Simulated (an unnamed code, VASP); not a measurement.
# Mg3SI4: results and run times by method

The system is a crystal of composition Mg3SI4.

Cell: 8 atoms, space group P-4m2, edges of 4.292, 4.292 and 18.423 Å, angles of 90°, 42.42 Å³ per atom. Single points with forces and stress, run with the unnamed code. Settings: no spin polarisation. Each one ran with 1 thread of an Intel Xeon 6975P-C (Granite Rapids).

| Method | Basis | k mesh | Gap (eV) | Pressure (GPa) | Largest force (eV/Å) | Wall time |
| --- | --- | --- | --- | --- | --- | --- |
| PBE | PAW, 420 eV | 4×4×1 | 2.75 | 0.0 | 0.004 | 5.4 s |
| r²SCAN | PAW, 500 eV | 6×6×2 | 3.26 | −0.5 | 0.097 | 30 s |

No cost ratio is given, since the runs differ in settings.

The cell is the same as above. Single point with forces, stress and fields on a grid, computed with VASP 6.6.1. Settings: plane waves to 520 eV with PAW (I, Mg, S); a 4×4×1 k mesh; no spin polarisation. HSE06 result: gap 3.69 eV, pressure −0.6 GPa, largest force 0.146 eV/Å.

HSE06 includes a first step with PBE.

Each step of the HSE06 run was launched with `mpirun -np 1 vasp_std > vasp.out`.

Times are wall-clock times, each measured once on a host shared with other jobs, which makes it rough. The times of the unnamed code are those of a development build of December 2026. Gaps are read on the k mesh, which can miss the band edges. The results hold for the settings shown, and need not be converged.
